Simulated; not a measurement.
# Be6S5 at 8 levels of theory: results, times and hardware

Be6S5 has 11 atoms, and is taken here as neutral and with spin multiplicity 1. A run at the CCSD(T)/def2-SVP level (144 basis functions) took 39 s, on 4 threads of an Arm Neoverse V1, building on an earlier run. Every run below took under a minute.

Neighbour distances: Be–S 1.87 to 2.14 Å, Be–Be 2.06 to 2.31 Å. Single points, computed with an electronic-structure code. Settings: no search from other starts. Each run used 4 threads of an Arm Neoverse V1.

| Method | Basis | Energy (hartree) | Correlation energy (hartree) | HOMO–LUMO gap (eV) | Dipole (D) | Wall time | Notes |
| --- | --- | --- | --- | --- | --- | --- | --- |
| PBE-D4 | def2-TZVP (299 functions) | −2078.97013 | – | 2.43 | 3.20 | 7.5 s | started from an earlier run; also forces |
| r²SCAN-D4 | def2-TZVP (299 functions) | −2079.80802 | – | 2.90 | – | 15 s | started from an earlier run |
| HF | STO-3G (75 functions) | −2053.23288 | – | 9.69 | – | 0.50 s |  |
| B3LYP-D4 | def2-TZVP (299 functions) | −2080.11786 | – | 3.81 | – | 13 s | started from an earlier run |
| HSE06-D4 | def2-TZVP (299 functions) | −2079.12165 | – | 3.43 | – | 14 s | started from an earlier run |
| PBE0-D4 | def2-TZVP (299 functions) | −2079.16692 | – | 4.19 | – | 14 s | started from an earlier run |
| MP2 | def2-TZVP (299 functions) | −2077.26644 | −1.26309 | – | – | 12 s | 25 frozen orbitals; started from an earlier run |
| CCSD(T) | def2-SVP (144 functions) | −2076.10661 | −0.90025 | – | – | 39 s | 25 frozen orbitals; started from an earlier run |

No ratio to PBE-D4/def2-TZVP is drawn for the higher levels, since the runs differ in settings.

The CCSD(T)/def2-SVP run was launched with `dft run in.yaml --threads 4 --pin off --events-out ev --progress --plain --max-ram 4787MiB`.

Each time is the wall time of a single run on a host shared with other jobs, which makes it rough. The times of the program are those of a development build of December 2026. Results belong to these settings; their convergence is not shown here.
